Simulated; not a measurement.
Ga48NO72 at 2 levels of theory: results, times and hardware

The system is a supercell of composition Ga48NO72 with a charge of −1 per cell. A run at the HSE06 level (121 atoms, 1×1×1 shifted k mesh) took 83 s, on one NVIDIA GB300 GPU and 8 threads of an Arm Neoverse V2. Every run below took under five minutes.

Cell: 121 atoms, edges of 12.277, 9.142 and 11.621 Å, angles of 90°, 103.7° and 90°, 10.47 Å³ per atom. Single point with forces, populations and analysis of states, run with an electronic-structure code. Settings: plane waves to 420 eV with PAW; a 1×1×1 shifted k mesh; no spin polarisation; symmetry off. HSE06 took 83 s on one NVIDIA GB300 GPU and 8 threads of an Arm Neoverse V2. Result: gap 2.45 eV, largest force 0.205 eV/Å.

Starting cell: 121 atoms, edges of 12.277, 9.142 and 11.621 Å, angles of 90°, 103.7° and 90°, 10.47 Å³ per atom. Its atoms' positions may differ from those above. Relaxation of the atoms, computed with an electronic-structure code. Further output: populations. Settings: plane waves to 420 eV with PAW; a 1×1×1 shifted k mesh; no spin polarisation; symmetry off. PBEsol took 36 s on one NVIDIA GB300 GPU and 8 threads of an Arm Neoverse V2. Result: gap 0.99 eV.

The HSE06 run was launched with:
    dft run in.yaml --threads 8 --pin off --max-ram 118750MiB --runs-dir r --events-out ev --progress --plain --backend cuda --devices 0,

Each time is the wall time of a single run on a host shared with other jobs, which makes it rough. Other jobs may have used the GPU too. The program was a development build of December 2026, and later builds may differ in speed. Gaps lie between the cell's highest filled and lowest empty level on the k mesh. Results belong to these settings; their convergence is not shown here.
